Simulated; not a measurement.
# What HF and r²SCAN cost for C3H4Ga

C3H4Ga (SMILES C#C[CH2][GaH]) has 8 atoms, and is taken here as neutral and with spin multiplicity 2. A run at the r²SCAN-D4/def2-SVP level (94 basis functions) took 5.1 s, on 2 threads of an Intel Xeon at 2.5 GHz (Skylake/Cascade Lake). Every run below took under a minute.

Neighbour distances: Ga–C 2.29 Å, C–C 1.21 to 1.41 Å, Ga–H 1.89 Å, C–H 1.05 to 1.09 Å. Single points, run with an electronic-structure code. Settings: unrestricted. Hardware for each run: 2 threads of an Intel Xeon at 2.5 GHz (Skylake/Cascade Lake).

| Method | Basis | Energy (hartree) | Wall time | Notes |
| --- | --- | --- | --- | --- |
| r²SCAN-D4 | def2-SVP (94 functions) | −2041.02288 | 5.1 s | no search from other starts |
| HF | STO-3G (37 functions) | −2015.34712 | 14 s |  |

No ratio is drawn from the two times, since the runs differ in settings. ⟨S²⟩ of the unrestricted determinant reaches 1.37, against 0.75 for a pure spin state.

The r²SCAN-D4/def2-SVP run was launched with `dft run input.yaml --threads 2 --pin off --max-ram 4350MiB --events-out events.jsonl --progress --plain --runs-dir runs`.

Times are wall-clock times, each measured once on a host shared with other jobs, which makes it rough. The program was a development build of December 2026, and later builds may differ in speed. Unless noted, its times include a search for a lower state from other starts. The results hold for the settings shown, and need not be converged.
